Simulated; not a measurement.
# How long does CCSD(T) take for Sn3O4?

Sn3O4 has 7 atoms, and is taken here as neutral and with spin multiplicity 1. A run at the CCSD(T)/def2-SVP level (134 basis functions) finished in 42 s, on 4 threads of an Arm Neoverse V2, building on an earlier run. Every run below took under a minute.

Neighbour distances: Sn–Sn 3.23 to 3.36 Å, Sn–O 1.96 to 2.53 Å, O–O 1.52 Å. Single points, run with an electronic-structure code. Settings: no search from other starts. Each one ran with 4 threads of an Arm Neoverse V2.

| Method | Basis | Energy (hartree) | Correlation energy (hartree) | HOMO–LUMO gap (eV) | Dipole (D) | Wall time | Notes |
| --- | --- | --- | --- | --- | --- | --- | --- |
| BLYP-D4 | def2-TZVP (274 functions) | −943.91475 | – | 2.46 | – | 3.5 s | core potential; started from an earlier run |
| PBE-D4 | def2-TZVP (274 functions) | −943.76480 | – | 2.51 | 3.84 | 4.1 s | core potential; started from an earlier run; also forces |
| r²SCAN-D4 | def2-TZVP (274 functions) | −944.14960 | – | 2.87 | – | 7.0 s | core potential; started from an earlier run |
| HF | STO-3G (101 functions) | −18185.31176 | – | 8.92 | – | 1.9 s |  |
| B3LYP-D4 | def2-TZVP (274 functions) | −944.27033 | – | 3.93 | – | 6.0 s | core potential; started from an earlier run |
| HSE06-D4 | def2-TZVP (274 functions) | −943.72076 | – | 3.55 | – | 6.5 s | core potential; started from an earlier run |
| PBE0-D4 | def2-TZVP (274 functions) | −943.73783 | – | 4.30 | – | 7.5 s | core potential; started from an earlier run |
| MP2 | def2-TZVP (274 functions) | −941.58124 | −1.89839 | – | – | 9.5 s | 16 frozen orbitals; core potential; started from an earlier run |
| CCSD(T) | def2-SVP (134 functions) | −940.36968 | −1.09661 | – | – | 42 s | 16 frozen orbitals; core potential; started from an earlier run |

No ratio to PBE-D4/def2-TZVP is drawn for the higher levels, since the runs differ in settings.

The CCSD(T)/def2-SVP run was launched with `dft run in.yaml --threads 4 --pin off --events-out ev --progress --plain --max-ram 4787MiB`.

Times are wall-clock times, each measured once on a host shared with other jobs, which makes it rough. The program was a development build of December 2026, and later builds may differ in speed. The results hold for the settings shown, and need not be converged.
